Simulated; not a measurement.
# CH3Cl2Si: results and run times by method

CH3Cl2Si (SMILES [SiH3][C+](Cl)Cl) has 7 atoms, and is taken here with a charge of +1 and with spin multiplicity 1. A run at the CCSD(T)/def2-TZVPP level (199 basis functions) finished in 55 s, on 2 threads of an Arm Neoverse V2. Every run below took under a minute.

Neighbour distances: C–Cl 1.64 Å, Si–C 1.95 Å, Si–H 1.47 to 1.48 Å. Single points, run with an electronic-structure code. Settings: def2-TZVPP (199 functions). Each one ran with 2 threads of an Arm Neoverse V2.

| Method | Energy (hartree) | Correlation energy (hartree) | HOMO–LUMO gap (eV) | Wall time | Notes |
| --- | --- | --- | --- | --- | --- |
| PBE-D4 | −1248.93848 | – | – | 2.0 s |  |
| r²SCAN-D4 | −1249.39533 | – | – | 4.7 s |  |
| B3LYP-D4 | −1249.56525 | – | – | 2.9 s |  |
| PBE0-D4 | −1249.03484 | – | 5.22 | 3.2 s |  |
| ωB97M-V | −1249.41580 | – | – | 10 s |  |
| CCSD(T) | −1247.99196 | −0.72968 | – | 55 s | 16 frozen orbitals |

With matching settings and hardware, r²SCAN-D4 took about 2.3 times as long as PBE-D4, ωB97M-V about 4.9 times and CCSD(T) about 27 times.

The CCSD(T) run was launched with `dft run in.yaml --threads 2 --pin off --events-out ev --progress --plain --max-ram 4352MiB`.

Times are wall-clock times, each measured once on a host shared with other jobs, which makes it rough. The program was a development build of December 2026, and later builds may differ in speed. Unless noted, its times include a search for a lower state from other starts. Results belong to these settings; their convergence is not shown here.
